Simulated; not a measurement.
# C2H6FGaO at 11 levels of theory: results, times and hardware

C2H6FGaO (SMILES C[O][Ga]([CH3])[F]) has 11 atoms, and is taken here as neutral and with spin multiplicity 1. A run at the CCSD(T)/def2-TZVPP level (256 basis functions) took 7.0 s, on one NVIDIA H100 GPU and 2 threads of an AMD EPYC 7R13 (Zen 3).

Neighbour distances include: Ga–F 1.75 Å, Ga–O 1.77 Å, Ga–C 1.94 Å, C–O 1.40 Å. Single points, run with an electronic-structure code.

| Method | Basis | Energy (hartree) | Correlation energy (hartree) | HOMO–LUMO gap (eV) | Dipole (D) | Wall time | Hardware | Notes |
| --- | --- | --- | --- | --- | --- | --- | --- | --- |
| LDA | def2-TZVPP (256 functions) | −2174.96103 | – | 5.13 | – | 2.3 s | 2 threads, AMD EPYC 7R13 (Zen 3) |  |
| BLYP-D4 | def2-TZVPP (256 functions) | −2179.94214 | – | 5.14 | – | 3.6 s | 2 threads, AMD EPYC 7R13 (Zen 3) |  |
| B97M-V | def2-TZVPP (256 functions) | −2179.49232 | – | 5.72 | – | 14 s | 2 threads, AMD EPYC 7R13 (Zen 3) |  |
| r²SCAN-D4 | def2-TZVPP (256 functions) | −2179.78601 | – | 5.91 | 3.64 | 7.5 s | 2 threads, AMD EPYC 7R13 (Zen 3) | also forces |
| BHLYP-D4 | def2-TZVPP (256 functions) | −2179.77974 | – | 9.87 | – | 6.0 s | 2 threads, AMD EPYC 7R13 (Zen 3) |  |
| HSE06-D4 | def2-TZVPP (256 functions) | −2179.38468 | – | 6.89 | – | 7.5 s | 2 threads, AMD EPYC 7R13 (Zen 3) |  |
| PBE0-D4 | def2-TZVPP (256 functions) | −2179.39790 | – | 7.67 | – | 6.0 s | 2 threads, AMD EPYC 7R13 (Zen 3) |  |
| B2PLYP | def2-TZVPP (256 functions) | −2179.38331 | – | – | – | 11 s | 2 threads, AMD EPYC 7R13 (Zen 3) | 13 frozen orbitals |
| MP2 | def2-QZVPP (497 functions) | −2178.39268 | −1.38190 | – | – | 6.0 s | 1 × NVIDIA H100 + 2 threads, AMD EPYC 7R13 (Zen 3) | 13 frozen orbitals |
| RPA@PBE | def2-TZVPP (256 functions) | −2178.55359 | −1.67464 | – | – | 11 s | 2 threads, AMD EPYC 7R13 (Zen 3) | 13 frozen orbitals |
| CCSD(T) | def2-TZVPP (256 functions) | −2178.08629 | −1.12853 | – | – | 7.0 s | 1 × NVIDIA H100 + 2 threads, AMD EPYC 7R13 (Zen 3) | 13 frozen orbitals |

No ratio to LDA/def2-TZVPP is drawn for the higher levels, because of different hardware or settings or possibly different loads on the hosts.

The CCSD(T)/def2-TZVPP run was launched with `dft run in.yaml --threads 2 --pin off --events-out ev --progress --plain --max-ram 22528MiB --backend cuda --devices 0, --max-vram 18GiB`.

Each time is the wall time of a single run on a host shared with other jobs, which makes it rough. Other jobs may have used the GPU too. The times of the program are those of a development build of December 2026. Unless noted, its times include a search for a lower state from other starts. The results hold for the settings shown, and need not be converged.
